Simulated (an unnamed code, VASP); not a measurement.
# The cost of calculations on Ga9Al3As12

The system is an interface cell of composition Ga9Al3As12. A run at the HSE06 level (24 atoms, 4×4×1 k mesh) took 18 s in the unnamed code, on one NVIDIA GB200 GPU and 8 threads of an Arm Neoverse V2.

Cell: 24 atoms, edges of 3.989, 3.989 and 39.450 Å, angles of 90°, 90° and 120°. Single point with forces, populations and analysis of states, computed with the unnamed code. Settings: plane waves to 420 eV with PAW; a 4×4×1 k mesh; no spin polarisation. HSE06 took 18 s on one NVIDIA GB200 GPU and 8 threads of an Arm Neoverse V2. Result: gap 1.52 eV, largest force 0.058 eV/Å.

The cell is the same as above. Single point with forces and stress, computed with VASP 6.6.1. Settings: plane waves to 400 eV with PAW (Al, As, Ga_d); a 6×6×1 k mesh; no spin polarisation; PBEsol with 1 MPI rank on an Intel Xeon. Result: gap 0.63 eV, largest force 0.011 eV/Å.

The HSE06 run was launched with `dft run in.yaml --threads 8 --pin off --max-ram 118750MiB --runs-dir r --events-out ev --progress --plain --backend cuda --devices 0, --max-vram 170GiB`.

Times are wall-clock times, each measured once on a host shared with other jobs, which makes it rough. Other jobs may have used the GPU too. The unnamed code was a development build of December 2026, and later builds may differ in speed. Gaps lie between the cell's highest filled and lowest empty level on the k mesh. Results belong to these settings; their convergence is not shown here.
